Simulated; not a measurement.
# C21H15CoO6 at 3 levels of theory: results, times and hardware

C21H15CoO6 has 43 atoms, and is taken here with a charge of +1 and with spin multiplicity 2. A run at the PBE0-D4/def2-TZVP level (972 basis functions) took 24 s, on one NVIDIA H100 GPU and 4 threads of an AMD EPYC 7R13 (Zen 3). Every run below took under a minute.

Neighbour distances: Co–O 1.88 Å, C–O 1.29 Å, C–C 1.39 to 1.47 Å, C–H 1.09 to 1.10 Å. Single points, computed with an electronic-structure code. Settings: def2-TZVP (972 functions); unrestricted; no search from other starts; density fitting. Each run used one NVIDIA H100 GPU and 4 threads of an AMD EPYC 7R13 (Zen 3).
- PBE-D4 (started from an earlier run): 12 s; energy −2642.08036 hartree
- r²SCAN-D4 (started from an earlier run): 16 s; energy −2643.06572 hartree
- PBE0-D4: 24 s; energy −2642.03607 hartree

No ratio to PBE-D4 is drawn for r²SCAN-D4 or PBE0-D4, because of different settings or a start from an earlier run.

The PBE0-D4 run was launched with `dft run in.yaml --threads 4 --pin off --events-out ev --progress --plain --max-ram 46080MiB --backend cuda --devices 0, --max-vram 37GiB`.

Times are wall-clock times, each measured once on a host shared with other jobs, which makes it rough. Other jobs may have used the GPU too. The program was a development build of December 2026, and later builds may differ in speed. The results hold for the settings shown, and need not be converged.
